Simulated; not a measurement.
# What HF and r²SCAN cost for CH3LiSi3

CH3LiSi3 has 8 atoms, and is taken here as neutral and with spin multiplicity 1. A run at the r²SCAN-D4/def2-SVP level (92 basis functions) took 3.3 s, on 1 thread of an Arm Neoverse V2. Every run below took under ten seconds.

Neighbour distances: Si–Si 2.18 Å, Si–C 1.76 Å, Li–Si 2.52 to 2.53 Å, C–H 1.08 Å. No bond of normal length joins CH2LiSi3 and H, which come within 2.09 Å. Single points, run with an electronic-structure code. Hardware for each run: 1 thread of an Arm Neoverse V2.

| Method | Basis | Energy (hartree) | Wall time | Notes |
| --- | --- | --- | --- | --- |
| r²SCAN-D4 | def2-SVP (92 functions) | −915.25775 | 3.3 s | no search from other starts |
| HF | STO-3G (40 functions) | −902.99019 | 0.48 s |  |

No cost ratio is given, since the runs differ in settings.

The r²SCAN-D4/def2-SVP run was launched with `dft run input.yaml --threads 1 --pin off --max-ram 2610MiB --events-out events.jsonl --progress --plain --runs-dir runs`.

Times are wall-clock times, each measured once on a host shared with other jobs, which makes it rough. The program was a development build of December 2026, and later builds may differ in speed. Unless noted, its times include a search for a lower state from other starts. The results hold for the settings shown, and need not be converged.
